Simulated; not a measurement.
# C2H4BFZn at 2 levels of theory: results, times and hardware

C2H4BFZn has 9 atoms, and is taken here as neutral and with spin multiplicity 1. A run at the r²SCAN-D4/def2-SVP level (107 basis functions) took 2.4 s, on 2 threads of an Intel Xeon at 2.7 GHz. Every run below took under ten seconds.

Neighbour distances include: Zn–B 2.02 Å, C–F 1.42 Å, C–C 1.51 Å, B–C 1.57 Å. Single points, computed with an electronic-structure code. Each run used 2 threads of an Intel Xeon at 2.7 GHz.

| Method | Basis | Energy (hartree) | Wall time | Notes |
| --- | --- | --- | --- | --- |
| r²SCAN-D4 | def2-SVP (107 functions) | −1982.09359 | 2.4 s | no search from other starts |
| HF | STO-3G (42 functions) | −1956.77102 | 2.1 s |  |

No cost ratio is given, since the runs differ in settings.

The r²SCAN-D4/def2-SVP run was launched with `dft run input.yaml --threads 2 --pin off --max-ram 4350MiB --events-out events.jsonl --progress --plain --runs-dir runs`.

Each time is the wall time of a single run on a shared host, where other jobs can slow it. The times of the program are those of a development build of December 2026. Unless noted, its times include a search for a lower state from other starts. The results hold for the settings shown, and need not be converged.
